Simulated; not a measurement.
# What PBE and CCSD(T) cost for C2H3NO

C2H3NO has 7 atoms, and is taken here with a charge of +1 and with spin multiplicity 2. A run at the CCSD(T)/def2-TZVPP level (166 basis functions) needed 2.2 min, on 2 threads of an Arm Neoverse V2. Every run below took under five minutes.

Neighbour distances include: C–O 1.20 Å, C–N 1.26 Å, C–C 1.51 Å, N–H 1.03 Å. Single points, run with an electronic-structure code. Settings: unrestricted. Each run used 2 threads of an Arm Neoverse V2.

| Method | Basis | Energy (hartree) | Correlation energy (hartree) | Wall time | Notes |
| --- | --- | --- | --- | --- | --- |
| PBE-D4 | def2-TZVPP (166 functions) | −207.43469 | – | 4.5 s |  |
| r²SCAN-D4 | def2-TZVPP (166 functions) | −207.55078 | – | 6.5 s |  |
| B3LYP-D4 | def2-TZVPP (166 functions) | −207.66296 | – | 3.4 s |  |
| PBE0-D4 | def2-TZVPP (166 functions) | −207.41727 | – | 4.5 s |  |
| ωB97M-V | def2-TZVPP (166 functions) | −207.57401 | – | 25 s |  |
| B2PLYP | def2-TZVPP (166 functions) | −207.48527 | – | 13 s | 4 frozen orbitals |
| MP2 | def2-QZVPP (318 functions) | −207.20475 | −0.70380 | 2.0 min | 4 frozen orbitals |
| CCSD(T) | def2-TZVPP (166 functions) | −207.23991 | −0.74824 | 2.2 min | 4 frozen orbitals |

No ratio to PBE-D4/def2-TZVPP is drawn for the higher levels, because of different settings or searches for a lower state. ⟨S²⟩ of the unrestricted determinant reaches 1.04, against 0.75 for a pure spin state. The T1 diagnostic reaches 0.071, so coupled cluster is less dependable here than usual.

The CCSD(T)/def2-TZVPP run was launched with `dft run in.yaml --threads 2 --pin off --events-out ev --progress --plain --max-ram 4352MiB`.

Each time is the wall time of a single run on a host shared with other jobs, which makes it rough. The program was a development build of December 2026, and later builds may differ in speed. Unless noted, its times include a search for a lower state from other starts. Results belong to these settings; their convergence is not shown here.
